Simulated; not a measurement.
# TiI3F at 2 levels of theory: results, times and hardware

TiI3F has 5 atoms, and is taken here with a charge of −1 and with spin multiplicity 2. A run at the PBE0/def2-SVPD level (162 basis functions) needed 21 s, on 2 threads of an Arm Neoverse V1.

Neighbour distances: Ti–I 2.53 Å, Ti–F 1.73 Å. Single point, computed with an electronic-structure code. Settings: def2-TZVPP (245 functions); unrestricted; core potential. BHLYP took 1.7 min on 4 threads of an Arm Neoverse V2. Result: energy −1842.62177 hartree.

Another geometry was used too. Neighbour distances: Ti–I 2.53 Å, Ti–F 1.71 Å. Single point, run with an electronic-structure code. Settings: def2-SVPD (162 functions); unrestricted; no search from other starts; core potential. PBE0 took 21 s on 2 threads of an Arm Neoverse V1. Result: energy −1842.33098 hartree.

The PBE0/def2-SVPD run was launched with `dft run input.yaml --threads 2 --pin off --max-ram 5220MiB --events-out events.jsonl --progress --plain --runs-dir runs`.

Each time is the wall time of a single run on a host shared with other jobs, which makes it rough. The times of the program are those of a development build of December 2026. Unless noted, its times include a search for a lower state from other starts. Results belong to these settings; their convergence is not shown here.
